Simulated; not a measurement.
# Timings for HfGe: PBE and r²SCAN

The system is a crystal of composition HfGe. A run at the r²SCAN level (8 atoms, 6×8×6 k mesh) took 64 s, on 1 thread of an Intel Xeon 6975P-C (Granite Rapids). Every run below took under five minutes.

Cell: 8 atoms, space group Pnma, edges of 6.982, 3.959 and 5.356 Å, angles of 90°, 18.51 Å³ per atom. Single points with forces and stress, run with an electronic-structure code. Settings: a 6×8×6 k mesh; no spin polarisation. Each one ran with 1 thread of an Intel Xeon 6975P-C (Granite Rapids).
- PBE (plane waves to 420 eV with PAW; also bands on a path, DOS, Bader charges, populations and fields on a grid): 2.9 min; no gap, pressure 0.0 GPa, largest force 0.003 eV/Å
- r²SCAN (plane waves to 500 eV with PAW): 64 s; no gap, pressure −2.5 GPa, largest force 0.019 eV/Å

No ratio is drawn from the two times, since the runs differ in settings.

Starting cell: 8 atoms, space group Pnma, edges of 7.010, 3.856 and 5.337 Å, angles of 90°, 18.03 Å³ per atom. Relaxation of cell and atoms, run with an electronic-structure code. Settings: plane waves to 500 eV with PAW; a 4×6×4 k mesh; no spin polarisation. r²SCAN took 4.2 min on 2 threads of an Arm Neoverse V2. Result: relaxed volume 18.18 Å³/atom, no gap.

The r²SCAN (single point) run was launched with `dft run input.yaml --threads 1 --pin off --max-ram 2560MiB --backend cpu --events-out ev --progress --plain --runs-dir out`.

Each time is the wall time of a single run on a host shared with other jobs, which makes it rough. The program was a development build of December 2026, and later builds may differ in speed. The results hold for the settings shown, and need not be converged.
